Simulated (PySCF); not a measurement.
# C4H11AlF: results and run times by method

C4H11AlF (SMILES C[C](C)(C)[AlH2-][F]) has 17 atoms, and is taken here with a charge of −1 and with spin multiplicity 1. An NMR calculation at the PBE0/pcSseg-1 level (164 basis functions) took 16 s in PySCF, on 1 thread of an Arm Neoverse V1. Every run below took under a minute.

Neighbour distances include: Al–F 1.75 Å, Al–C 2.05 Å, C–C 1.52 to 1.53 Å, Al–H 1.64 Å. NMR calculation, run with PySCF 2.14.0 (with in-house routines). Settings: pcSseg-1 (164 functions); density fitting. PBE0 took 16 s on 1 thread of an Arm Neoverse V1. Result: mean C shielding 157.7 ppm, mean H shielding 29.99 ppm, HOMO–LUMO gap 7.09 eV.

The geometry is the same as above. Single point, run with PySCF 2.14.0 (with in-house routines). Settings: ma-def2-TZVP (282 functions); density fitting. ωB97X-D3(BJ) took 25 s on 1 thread of an Arm Neoverse V1. Result: energy −501.69541 hartree, HOMO–LUMO gap 7.95 eV.

Each time is the wall time of a single run on a shared host, where other jobs can slow it. Results belong to these settings; their convergence is not shown here.
